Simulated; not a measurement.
# CHS2Se at 2 levels of theory: results, times and hardware

CHS2Se (SMILES [SH]#CS[Se-]) has 5 atoms, and is taken here with a charge of −1 and with spin multiplicity 1. A run at the r²SCAN-D4/def2-SVPD level (123 basis functions) took 3.3 s, on 2 threads of an Intel Xeon at 2.7 GHz.

Neighbour distances: Se–S 2.22 Å, C–S 1.65 to 1.70 Å, S–H 1.36 Å. Single points, computed with an electronic-structure code. Each run used 2 threads of an Intel Xeon at 2.7 GHz.

| Method | Basis | Energy (hartree) | Wall time | Notes |
| --- | --- | --- | --- | --- |
| r²SCAN-D4 | def2-SVPD (123 functions) | −3236.04299 | 3.3 s | no search from other starts |
| HF | STO-3G (42 functions) | −3197.69937 | 0.31 s |  |

No cost ratio is given, since the runs differ in settings.

The r²SCAN-D4/def2-SVPD run was launched with `dft run input.yaml --threads 2 --pin off --max-ram 4350MiB --events-out events.jsonl --progress --plain --runs-dir runs`.

Each time is the wall time of a single run on a shared host, where other jobs can slow it. The times of the program are those of a development build of December 2026. Unless noted, its times include a search for a lower state from other starts. The results hold for the settings shown, and need not be converged.
